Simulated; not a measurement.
What PBE and r²SCAN cost for PtNi5Al6

The system is a crystal of composition PtNi5Al6. A run at the r²SCAN level (12 atoms, 12×12×4 k mesh) finished in 2.9 min, on 4 threads of an Intel Xeon at 2.5 GHz (Skylake/Cascade Lake). Every run below took under five minutes.

Cell: 12 atoms, space group P4/mmm, edges of 2.920, 2.920 and 17.671 Å, angles of 90°, 12.56 Å³ per atom. Single points with forces and stress, computed with an electronic-structure code. Settings: no spin polarisation. Hardware for each run: 4 threads of an Intel Xeon at 2.5 GHz (Skylake/Cascade Lake).

Method  Basis        k mesh   Gap (eV)  Pressure (GPa)  Largest force (eV/Å)  Wall time  Notes
PBE     PAW, 420 eV  8×8×2    none      0.0             0.072                 10 s
r²SCAN  PAW, 500 eV  12×12×4  none      −5.0            0.014                 2.9 min    also bands on a path, DOS, populations and fields on a grid

No cost ratio is given, since the runs differ in settings.

The r²SCAN run was launched with:
    dft run input.yaml --threads 4 --pin off --max-ram 8192MiB --backend cpu --events-out ev --progress --plain --runs-dir out

Each time is the wall time of a single run on a host shared with other jobs, which makes it rough. The program was a development build of December 2026, and later builds may differ in speed. The results hold for the settings shown, and need not be converged.
